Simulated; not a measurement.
# Timings for SnGeSiH4: HF and r²SCAN

SnGeSiH4 has 7 atoms, and is taken here with a charge of +1 and with spin multiplicity 2. A run at the r²SCAN-D4/def2-SVP level (96 basis functions) took 2.1 s, on 2 threads of an Intel Xeon 6975P-C (Granite Rapids). Every run below took under ten seconds.

Neighbour distances: Sn–Ge 3.18 Å, Sn–Si 2.69 Å, Ge–H 1.81 to 1.83 Å, Si–H 1.54 Å. No bond of normal length joins SnGeSiH3 and H, which come within 1.93 Å. Single points, computed with an electronic-structure code. Settings: unrestricted. Each one ran with 2 threads of an Intel Xeon 6975P-C (Granite Rapids).

| Method | Basis | Energy (hartree) | Wall time | Notes |
| --- | --- | --- | --- | --- |
| r²SCAN-D4 | def2-SVP (96 functions) | −2582.49297 | 2.1 s | no search from other starts; core potential |
| HF | STO-3G (58 functions) | −8302.56567 | 5.4 s |  |

No ratio is drawn from the two times, since the runs differ in settings. ⟨S²⟩ of the unrestricted determinant reaches 0.97, against 0.75 for a pure spin state.

The r²SCAN-D4/def2-SVP run was launched with `dft run input.yaml --threads 2 --pin off --max-ram 4350MiB --events-out events.jsonl --progress --plain --runs-dir runs`.

Times are wall-clock times, each measured once on a host shared with other jobs, which makes it rough. The program was a development build of December 2026, and later builds may differ in speed. Unless noted, its times include a search for a lower state from other starts. Results belong to these settings; their convergence is not shown here.
